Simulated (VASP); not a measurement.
# What PBE and r²SCAN cost for BaPdO12I4

The system is a periodic cell of composition BaPdO12I4. A run at the r²SCAN level (18 atoms, 4×4×3 k mesh) finished in 41 min in VASP, with 1 MPI rank on an AMD EPYC 7R13 (Zen 3).

Cell: 18 atoms, space group P1, edges of 6.020, 7.516 and 8.181 Å, angles of 105.4°, 94.6° and 112.9°, 17.87 Å³ per atom. Single points with forces, stress and field gradients, computed with VASP 6.6.1. Settings: plane waves to 520 eV with PAW (Ba_sv, I, O, Pd); a 4×4×3 k mesh; no spin polarisation.
- PBE: 12 min with 1 MPI rank on an Intel Xeon 6975P-C (Granite Rapids); gap 1.91 eV, pressure 0.1 GPa, largest force 0.168 eV/Å
- r²SCAN: 41 min with 1 MPI rank on an AMD EPYC 7R13 (Zen 3); gap 2.27 eV, pressure −3.8 GPa, largest force 0.949 eV/Å

No cost ratio is given, since the runs differ in hardware and settings. The gap is 0.36 eV wider with r²SCAN than with PBE. The time of r²SCAN includes a first step with PBE, which took 10 min.

Each step of the r²SCAN run was launched with `mpirun -np 1 vasp_std > vasp.out`.

Each time is the wall time of a single run on a host shared with other jobs, which makes it rough. Gaps are read on the k mesh, which can miss the band edges. The results hold for the settings shown, and need not be converged.
